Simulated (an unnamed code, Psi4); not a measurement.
# How long does CCSDT(Q) take for SiH3F?

SiH3F (SMILES F[SiH3]) has 5 atoms, and is taken here as neutral and with spin multiplicity 1. A run at the CCSDT(Q)/cc-pVTZ level (106 basis functions) finished in 16 s in the unnamed code, on one NVIDIA H100 GPU and 2 threads of an AMD EPYC 7R13 (Zen 3).

Neighbour distances: Si–F 1.60 Å, Si–H 1.48 Å. Single points, computed with the unnamed code.

| Method | Basis | Energy (hartree) | Correlation energy (hartree) | HOMO–LUMO gap (eV) | Wall time | Hardware | Notes |
| --- | --- | --- | --- | --- | --- | --- | --- |
| LDA | def2-TZVPP (115 functions) | −389.40827 | – | – | 0.45 s | 2 threads, Intel Xeon Platinum 8259CL (Cascade Lake) |  |
| PBE-D4 | def2-TZVPP (115 functions) | −390.98758 | – | – | 0.65 s | 2 threads, Intel Xeon Platinum 8259CL (Cascade Lake) |  |
| B97M-V | def2-TZVPP (115 functions) | −391.13015 | – | – | 2.4 s | 2 threads, Intel Xeon Platinum 8259CL (Cascade Lake) |  |
| r²SCAN-D4 | def2-TZVPP (115 functions) | −391.17188 | – | – | 1.2 s | 2 threads, Intel Xeon Platinum 8259CL (Cascade Lake) |  |
| HF | def2-TZVPP (115 functions) | −390.23211 | – | 16.27 | 2.0 s | 1 thread, Intel Xeon 6975P-C (Granite Rapids) |  |
| B3LYP-D4 | def2-TZVPP (115 functions) | −391.27327 | – | – | 0.85 s | 2 threads, Intel Xeon Platinum 8259CL (Cascade Lake) |  |
| PBE0-D4 | def2-TZVPP (115 functions) | −391.02021 | – | 9.64 | 0.70 s | 2 threads, Intel Xeon Platinum 8259CL (Cascade Lake) |  |
| ωB97M-V | def2-TZVPP (115 functions) | −391.18654 | – | – | 2.5 s | 2 threads, Intel Xeon Platinum 8259CL (Cascade Lake) |  |
| B2PLYP | def2-TZVPP (115 functions) | −391.06889 | – | – | 1.3 s | 2 threads, Intel Xeon Platinum 8259CL (Cascade Lake) | 6 frozen orbitals |
| MP2 | def2-TZVPP (115 functions) | −390.61468 | −0.38256 | – | 2.3 s | 1 thread, Intel Xeon 6975P-C (Granite Rapids) | 6 frozen orbitals |
| RPA@PBE | def2-TZVPP (115 functions) | −390.84424 | −0.64237 | – | 1.2 s | 2 threads, Intel Xeon Platinum 8259CL (Cascade Lake) | 6 frozen orbitals |
| FIC-NEVPT4(SD)(8,8) | cc-pVTZ (106 functions) | −390.63467 | – | – | 89 s | 1 thread, Intel Xeon Platinum 8375C (Ice Lake) |  |
| CCSD(T) | def2-TZVPP (115 functions) | −390.64695 | −0.41484 | – | 2.8 s | 2 threads, Intel Xeon Platinum 8259CL (Cascade Lake) | 6 frozen orbitals |
| CCSDT | STO-3G (17 functions) | −385.46585 | −0.08037 | – | 0.26 s | 1 thread, Intel Xeon Platinum 8259CL (Cascade Lake) | 6 frozen orbitals |
| CCSDT(Q) | STO-3G (17 functions) | −385.46590 | −0.08042 | – | 0.28 s | 1 thread, Intel Xeon Platinum 8259CL (Cascade Lake) | 6 frozen orbitals |
| CCSDTQ | STO-3G (17 functions) | −385.46589 | −0.08041 | – | 3.6 s | 1 thread, Intel Xeon Platinum 8259CL (Cascade Lake) | 6 frozen orbitals |
| full CI | STO-3G (17 functions) | −385.46588 | – | – | 4.8 s | 1 thread, Intel Xeon Platinum 8259CL (Cascade Lake) | 6 frozen orbitals |

On like hardware and at like settings, B2PLYP/def2-TZVPP took about 0.55 times as long as B97M-V/def2-TZVPP, RPA@PBE/def2-TZVPP about 0.51 times and CCSD(T)/def2-TZVPP about 1.2 times. A ratio under one can come from fewer iterations or a quieter host. No ratio to B97M-V/def2-TZVPP is drawn for some of the others, because of different hardware or settings or a very short run. MP2/def2-TZVPP gives 92 % of the correlation energy of CCSD(T)/def2-TZVPP. A busy host probably lengthened the run of full CI/STO-3G.

Neighbour distances at the start: Si–F 1.60 Å, Si–H 1.48 Å. Geometry optimisations, run with the unnamed code.

| Method | Basis | Energy (hartree) | Correlation energy (hartree) | Dipole (D) | Wall time | Hardware | Notes |
| --- | --- | --- | --- | --- | --- | --- | --- |
| PBE-D4 | def2-TZVPP (115 functions) | −390.98789 | – | 1.25 | 5.0 s | 2 threads, Intel Xeon Platinum 8259CL (Cascade Lake) |  |
| r²SCAN-D4 | def2-TZVPP (115 functions) | −391.17188 | – | 1.20 | 6.5 s | 2 threads, Intel Xeon Platinum 8259CL (Cascade Lake) |  |
| B3LYP-D4 | def2-TZVPP (115 functions) | −391.27331 | – | 1.31 | 5.5 s | 2 threads, Intel Xeon Platinum 8259CL (Cascade Lake) |  |
| B2PLYP | def2-TZVPP (115 functions) | −391.06898 | – | – | 16 s | 2 threads, Intel Xeon Platinum 8259CL (Cascade Lake) | 6 frozen orbitals |
| MP2 | def2-TZVPP (115 functions) | −390.61482 | −0.38262 | – | 14 s | 2 threads, Arm Neoverse N1 | 6 frozen orbitals |
| CCSD(T) | cc-pV(T+d)Z | −390.64619 | −0.41585 | – | 94 s | 4 threads, Intel Xeon at 2.7 GHz | 6 frozen orbitals |

No ratio to PBE-D4/def2-TZVPP is drawn for the higher levels, because of different hardware or settings or possibly different numbers of steps.

Neighbour distances: Si–F 1.60 Å, Si–H 1.48 Å. Single points, run with Psi4 1.11. Settings: def2-TZVPP (115 functions).

| Method | Energy (hartree) | Correlation energy (hartree) | HOMO–LUMO gap (eV) | Dipole (D) | Hardware | Notes |
| --- | --- | --- | --- | --- | --- | --- |
| PBE | −390.98586 | – | 7.28 | 1.17 | 1 thread, Intel Xeon Platinum 8259CL (Cascade Lake) | also forces |
| TPSS | −391.27777 | – | 7.79 | 1.17 | 1 thread, Intel Xeon Platinum 8259CL (Cascade Lake) | also forces |
| HF | −390.23211 | – | 16.27 | 1.44 | 1 thread, Intel Xeon Platinum 8259CL (Cascade Lake) | also forces |
| B3LYP | −391.27047 | – | 9.19 | 1.27 | 1 thread, AMD EPYC 7571 | also forces |
| B2PLYP | −391.06888 | – | – | – | 1 thread, Intel Xeon at 2.8 GHz (Skylake/Cascade Lake) | 6 frozen orbitals; density fitting for correlation |
| MP2 | −390.61468 | −0.38256 | – | – | 1 thread, Intel Xeon Platinum 8259CL (Cascade Lake) | 6 frozen orbitals |
| MP3 | −390.62987 | −0.39776 | – | – | 1 thread, Intel Xeon 6975P-C (Granite Rapids) | 6 frozen orbitals |
| CCSD(T) | −390.64695 | −0.41484 | – | – | 1 thread, Intel Xeon Platinum 8259CL (Cascade Lake) | 6 frozen orbitals |

No ratio to PBE is drawn for the higher levels, since the runs differ in hardware or settings. MP2 gives 92 % of the correlation energy of CCSD(T).

Neighbour distances: Si–F 1.60 Å, Si–H 1.48 Å. Single points, run with the unnamed code.

| Method | Basis | Energy (hartree) | Correlation energy (hartree) | HOMO–LUMO gap (eV) | Wall time | Hardware | Notes |
| --- | --- | --- | --- | --- | --- | --- | --- |
| PBE | cc-pVDZ (47 functions) | −390.91233 | – | 7.52 | 0.55 s | 1 thread, AMD EPYC 7R13 (Zen 3) |  |
| BCCD(T) | cc-pVTZ (106 functions) | −390.64144 | −0.41598 | – | 14 s | 1 × NVIDIA H100 + 2 threads, AMD EPYC 7R13 (Zen 3) | 6 frozen orbitals |
| CCSDT(Q) | cc-pVTZ (106 functions) | −390.64218 | −0.41671 | – | 16 s | 1 × NVIDIA H100 + 2 threads, AMD EPYC 7R13 (Zen 3) | 6 frozen orbitals |

No ratio to PBE/cc-pVDZ is drawn for BCCD(T)/cc-pVTZ or CCSDT(Q)/cc-pVTZ, since the runs differ in hardware and settings.

The CCSDT(Q)/cc-pVTZ run was launched with `dft run in.yaml --threads 2 --pin off --events-out ev --progress --plain --max-ram 24576MiB --backend cuda --devices 0, --max-vram 18GiB`.

Each time is the wall time of a single run on a shared host, where other jobs can slow it. Other jobs may have used the GPU too. The unnamed code was a development build of December 2026, and later builds may differ in speed. Unless noted, its times include a search for a lower state from other starts. The results hold for the settings shown, and need not be converged.
